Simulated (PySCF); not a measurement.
# Timings for C4H13NOSi: ωB97X-D and PBE0

C4H13NOSi (SMILES CC(C)(C)[SiH](N)O) has 20 atoms, and is taken here as neutral and with spin multiplicity 1. An NMR calculation at the PBE0/pcSseg-1 level (191 basis functions) needed 39 s in PySCF, on 1 thread of an Arm Neoverse V2. Every run below took under a minute.

Neighbour distances include: Si–O 1.67 Å, Si–N 1.73 Å, Si–C 1.90 Å, C–C 1.53 Å. NMR calculations, computed with PySCF 2.14.0 (with in-house routines). Settings: pcSseg-1 (191 functions); density fitting. Each one ran with 1 thread of an Arm Neoverse V2.

| Method | Mean C shielding (ppm) | Mean H shielding (ppm) | HOMO–LUMO gap (eV) | Wall time | Notes |
| --- | --- | --- | --- | --- | --- |
| PBE0 | 160.6 | 30.17 | 8.24 | 39 s | also field gradients and fields on a grid |
| ωB97X-D | 160.9 | 30.28 | 11.94 | 37 s |  |

No ratio is drawn from the two times, since the runs differ in settings.

Times are wall-clock times, each measured once on a shared host, where other jobs can slow it. Results belong to these settings; their convergence is not shown here.
